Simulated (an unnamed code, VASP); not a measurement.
LuBr3: results and run times by method

The system is a crystal of composition LuBr3. A relaxation of cell and atoms at the r²SCAN+rVV10 level (8 atoms, 4×6×4 k mesh) took 3.2 min in the unnamed code, on 4 threads of an Arm Neoverse V1.

Starting cell: 8 atoms, space group P2_1/m, edges of 7.900, 3.686 and 9.127 Å, angles of 90°, 110.5° and 90°, 31.13 Å³ per atom. Relaxation of cell and atoms, computed with the unnamed code. Settings: plane waves to 500 eV with PAW; a 4×6×4 k mesh; no spin polarisation. r²SCAN+rVV10 took 3.2 min on 4 threads of an Arm Neoverse V1. Result: relaxed volume 29.07 Å³/atom, gap 3.41 eV.

The cell is the same as at the start above. Single point with forces and stress, computed with VASP 6.6.1. Settings: plane waves to 600 eV with PAW (Br, Lu); a 4×6×2 k mesh; no spin polarisation; PBEsol. Result: gap 3.02 eV, pressure 0.1 GPa, largest force 0.027 eV/Å.

The r²SCAN+rVV10 run was launched with:
    dft run input.yaml --threads 4 --pin off --max-ram 4608MiB --backend cpu --events-out ev --progress --plain --runs-dir out

Times are wall-clock times, each measured once on a host shared with other jobs, which makes it rough. The times of the unnamed code are those of a development build of December 2026. Gaps are read on the k mesh, which can miss the band edges. Results belong to these settings; their convergence is not shown here.
